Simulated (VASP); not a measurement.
# Timings for C30Sb: PBE, HSE06 and more

The system is a supercell of composition C30Sb with a charge of +1 per cell. A run at the HSE06 level (31 atoms, 1×1×1 shifted k mesh) took 8.7 min in VASP, with 1 MPI rank on an Intel Xeon (Emerald Rapids). Every run below took under ten minutes.

Cell: 31 atoms, edges of 6.186 Å, angles of 109.5°, 5.88 Å³ per atom. Single points with forces, stress and populations, run with VASP 6.6.1. Settings: a 1×1×1 shifted k mesh; spin-polarised; symmetry off; total moment held.

| Method | Basis | Largest force (eV/Å) | Net moment (μB) | Wall time | Hardware | Notes |
| --- | --- | --- | --- | --- | --- | --- |
| PBE | PAW (C, Sb), 520 eV | 0.098 | 2.00 | 86 s | 1 MPI rank, Intel Xeon |  |
| r²SCAN | PAW (C, Sb), 580 eV | 0.133 | 2.00 | 4.4 min | 1 MPI rank, Intel Xeon (Emerald Rapids) |  |
| HSE06 | PAW (C, Sb), 520 eV | 0.121 | 2.00 | 8.7 min | 1 MPI rank, Intel Xeon (Emerald Rapids) | PRECFOCK = Fast; also field gradients |

No ratio to PBE is drawn for r²SCAN or HSE06, since the runs differ in hardware and settings. The times of r²SCAN and HSE06 include a first step with PBE, which took 2.0 min and 84 s.

Each step of the HSE06 run was launched with `mpirun -np 1 vasp_std > vasp.out`.

Times are wall-clock times, each measured once on a host shared with other jobs, which makes it rough. The 1×1×1 mesh is coarse, and a denser one would cost more. Results belong to these settings; their convergence is not shown here.
